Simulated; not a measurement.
# AlNH2S: results and run times by method

AlNH2S (SMILES [NH]1[AlH][S]1) has 5 atoms, and is taken here as neutral and with spin multiplicity 1. A run at the CCSD(T)/def2-TZVPP level (143 basis functions) needed 31 s, on 1 thread of an Arm Neoverse N1.

Neighbour distances include: Al–S 2.15 Å, N–S 1.92 Å, Al–N 1.75 Å, Al–H 1.51 Å. Single points, computed with an electronic-structure code. Hardware for each run: 1 thread of an Intel Xeon Platinum 8488C (Sapphire Rapids).

| Method | Basis | Energy (hartree) | Wall time | Notes |
| --- | --- | --- | --- | --- |
| r²SCAN-D4 | def2-SVP (60 functions) | −696.22111 | 0.99 s | no search from other starts |
| HF | STO-3G (25 functions) | −687.02883 | 0.12 s |  |

No cost ratio is given, since the runs differ in settings.

Another geometry was used too. Neighbour distances include: Al–S 2.15 Å, N–S 2.00 Å, Al–N 1.82 Å, Al–H 1.57 Å. Single point, computed with an electronic-structure code. Settings: def2-TZVPP (143 functions). CCSD(T) (11 frozen orbitals) took 31 s on 1 thread of an Arm Neoverse N1. Result: energy −695.58638 hartree, correlation energy −0.50871 hartree.

The CCSD(T)/def2-TZVPP run was launched with `dft run input.yaml --threads 1 --pin off --max-ram 2610MiB --events-out events.jsonl --progress --plain --runs-dir runs`.

Each time is the wall time of a single run on a shared host, where other jobs can slow it. The program was a development build of December 2026, and later builds may differ in speed. Unless noted, its times include a search for a lower state from other starts. The results hold for the settings shown, and need not be converged.
